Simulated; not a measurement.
# The cost of calculations on C3H4AlNO

C3H4AlNO has 10 atoms, and is taken here with a charge of +1 and with spin multiplicity 2. A run at the RPA@PBE/6-31G* level (96 basis functions) took 3.2 s, on 4 threads of an Intel Xeon 6975P-C (Granite Rapids). Every run below took under a minute.

Neighbour distances include: Al–O 1.59 Å, Al–N 1.58 Å, Al–C 1.70 Å, C–O 1.31 Å. The geometry need not be a minimum. Single points with forces, computed with an electronic-structure code. Each one ran with 4 threads of an Intel Xeon 6975P-C (Granite Rapids).

| Method | Basis | Energy (hartree) | Wall time | Notes |
| --- | --- | --- | --- | --- |
| PBE | def2-mTZVPP (147 functions) | −488.31956 | 4.8 s | unrestricted |
| r²SCAN50-D4 | def2-TZVP (216 functions) | −488.55194 | 28 s | restricted open-shell |

No cost ratio is given, since the runs differ in settings.

Another geometry was used too. Neighbour distances include: Al–O 1.81 Å, Al–N 1.81 Å, Al–C 1.94 Å, C–O 1.49 Å. The geometry need not be a minimum. Single point, computed with an electronic-structure code. Settings: 6-31G* (96 functions); unrestricted. RPA@PBE (10 frozen orbitals) took 3.2 s on 4 threads of an Intel Xeon 6975P-C (Granite Rapids). Result: energy −487.93935 hartree, correlation energy −1.24024 hartree.

The RPA@PBE/6-31G* run was launched with `dft run in.yaml --threads 4 --pin off --events-out ev --progress --plain --max-ram 10444MiB`.

Each time is the wall time of a single run on a host shared with other jobs, which makes it rough. The program was a development build of December 2026, and later builds may differ in speed. Unless noted, its times include a search for a lower state from other starts. The results hold for the settings shown, and need not be converged.
